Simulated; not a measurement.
# Ce4Y2O11: results and run times by method

The system is a crystal of composition Ce4Y2O11. A run at the r²SCAN level (17 atoms, 5×5×2 k mesh) finished in 3.5 min, on 1 thread of an Arm Neoverse V2.

Cell: 17 atoms, space group P-4m2, edges of 3.859, 3.859 and 16.351 Å, angles of 90°, 14.32 Å³ per atom. Single points with forces, stress, populations and field gradients, run with an electronic-structure code. Settings: a 5×5×2 k mesh; no spin polarisation. Hardware for each run: 1 thread of an Arm Neoverse V2.
- PBE (plane waves to 420 eV with PAW): 51 s; gap 1.93 eV, pressure −0.6 GPa, largest force 0.152 eV/Å
- r²SCAN (plane waves to 500 eV with PAW): 3.5 min; gap 2.18 eV, pressure −3.0 GPa, largest force 0.232 eV/Å

No ratio is drawn from the two times, since the runs differ in settings.

The r²SCAN run was launched with `dft run input.yaml --threads 1 --pin off --max-ram 2560MiB --backend cpu --events-out ev --progress --plain --runs-dir out`.

Each time is the wall time of a single run on a shared host, where other jobs can slow it. The times of the program are those of a development build of December 2026. Gaps are read on the k mesh, which can miss the band edges. The results hold for the settings shown, and need not be converged.
